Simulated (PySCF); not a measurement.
# How long does B3LYP take for LuH2OCl3?

LuH2OCl3 has 7 atoms, and is taken here as neutral and with spin multiplicity 1. A run at the B3LYP level (111 basis functions) took 9.4 s in PySCF, on 2 threads of an Intel Xeon Platinum 8488C (Sapphire Rapids), building on an earlier run. Every run below took under a minute.

Neighbour distances: Lu–Cl 2.44 Å, Lu–O 2.30 Å, O–H 0.98 Å. Single points with forces, run with PySCF 2.14.0. Settings: Lu lcecp-1-SVP with ECP60, Cl def2-SVP, O def2-SVP, H def2-SVP (111 functions); density fitting; 14 f electrons in the core, outside the multiplicity; started from an earlier run. Each one ran with 2 threads of an Intel Xeon Platinum 8488C (Sapphire Rapids).

| Method | Energy (hartree) | HOMO–LUMO gap (eV) | Dipole (D) | Wall time |
| --- | --- | --- | --- | --- |
| BLYP | −1496.77602 | 4.57 | 6.14 | 9.2 s |
| TPSS | −1496.90618 | 5.22 | 6.23 | 13 s |
| B3LYP | −1496.90454 | 6.36 | 6.25 | 9.4 s |
| PBE0 | −1496.30198 | 7.05 | 6.29 | 9.0 s |

No ratio to BLYP is drawn for TPSS, B3LYP or PBE0, because of a start from an earlier run.

The B3LYP run was launched with `OMP_NUM_THREADS=2 python run.py`.

Times are wall-clock times, each measured once on a shared host, where other jobs can slow it. The results hold for the settings shown, and need not be converged.
